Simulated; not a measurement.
# Timings for C2HF3Sn: r²SCAN, CCSD(T) and more

C2HF3Sn has 7 atoms, and is taken here as neutral and with spin multiplicity 1. A run at the CCSD(T)/def2-SVP level (101 basis functions) needed 19 s, on 2 threads of an Arm Neoverse V2. Every run below took under a minute.

Neighbour distances include: Sn–F 1.96 Å, Sn–C 2.17 Å, C–F 1.31 to 1.32 Å, C–C 1.33 Å. Single points, computed with an electronic-structure code. Settings: core potential. Each one ran with 2 threads of an Arm Neoverse V2.
- MP2 (def2-TZVPP, 219 functions; 9 frozen orbitals): 6.6 s; energy −589.51505 hartree, correlation energy −1.35720 hartree
- CCSD(T) (def2-SVP, 101 functions; 9 frozen orbitals): 19 s; energy −588.62303 hartree, correlation energy −0.94428 hartree

No cost ratio is given, since the runs differ in settings.

Another geometry was used too. Neighbour distances include: Sn–F 2.04 Å, Sn–C 2.27 Å, C–F 1.33 to 1.34 Å, C–C 1.32 Å. Single point, run with an electronic-structure code. Settings: def2-SVP (101 functions); no search from other starts; core potential. r²SCAN-D4 took 1.9 s on 2 threads of an Arm Neoverse V2. Result: energy −590.25854 hartree, HOMO–LUMO gap 3.15 eV.

The CCSD(T)/def2-SVP run was launched with `dft run input.yaml --threads 2 --pin off --max-ram 5220MiB --events-out events.jsonl --progress --plain --runs-dir runs`.

Times are wall-clock times, each measured once on a host shared with other jobs, which makes it rough. The times of the program are those of a development build of December 2026. Unless noted, its times include a search for a lower state from other starts. The results hold for the settings shown, and need not be converged.
